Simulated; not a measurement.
# Timings for C5H3ClFP: HF and r²SCAN

C5H3ClFP (SMILES Fc1pcccc1Cl) has 11 atoms, and is taken here as neutral and with spin multiplicity 1. A run at the r²SCAN-D4/def2-SVP level (135 basis functions) took 3.9 s, on 2 threads of an Arm Neoverse V2. Every run below took under ten seconds.

Neighbour distances include: C–Cl 1.73 Å, C–P 1.73 to 1.74 Å, C–F 1.35 Å, C–C 1.38 to 1.39 Å. Single points, computed with an electronic-structure code. Each run used 2 threads of an Arm Neoverse V2.
- r²SCAN-D4 (def2-SVP, 135 functions; no search from other starts): 3.9 s; energy −1093.03744 hartree, HOMO–LUMO gap 4.10 eV
- HF (STO-3G, 51 functions): 0.30 s; energy −1078.26761 hartree

No ratio is drawn from the two times, since the runs differ in settings.

The r²SCAN-D4/def2-SVP run was launched with `dft run input.yaml --threads 2 --pin off --max-ram 5220MiB --events-out events.jsonl --progress --plain --runs-dir runs`.

Times are wall-clock times, each measured once on a shared host, where other jobs can slow it. The program was a development build of December 2026, and later builds may differ in speed. Unless noted, its times include a search for a lower state from other starts. The results hold for the settings shown, and need not be converged.
